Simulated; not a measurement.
How long does PBE0 take for C8H10O?

C8H10O (SMILES Cc1ccccc1CO) has 19 atoms, and is taken here as neutral and with spin multiplicity 1. A geometry optimisation at the PBE0-D4/def2-TZVP level (339 basis functions) needed 2.7 min, on 4 threads of an Arm Neoverse V2.

Neighbour distances at the start: C–O 1.43 Å, C–C 1.40 to 1.51 Å, O–H 0.98 Å, C–H 1.10 to 1.12 Å. Geometry optimisations, computed with an electronic-structure code.

Method   Basis                      Energy (hartree)  Dipole (D)  Wall time  Hardware
PBE-D4   def2-SVP (176 functions)   −385.33981        0.99        15 s       4 threads, Intel Xeon Platinum 8259CL (Cascade Lake)
HF       6-31G* (155 functions)     −383.62225        1.50        32 s       4 threads, Intel Xeon Platinum 8259CL (Cascade Lake)
PBE0-D4  def2-TZVP (339 functions)  −385.79457        1.18        2.7 min    4 threads, Arm Neoverse V2

No ratio to PBE-D4/def2-SVP is drawn for PBE0-D4/def2-TZVP, since the runs differ in hardware and settings.

The PBE0-D4/def2-TZVP run was launched with:
    dft run input.yaml --threads 4 --pin off --max-ram 10240MiB --backend cpu --events-out ev --progress --plain --runs-dir out

Each time is the wall time of a single run on a shared host, where other jobs can slow it. The program was a development build of December 2026, and later builds may differ in speed. Unless noted, its times include a search for a lower state from other starts. The results hold for the settings shown, and need not be converged.
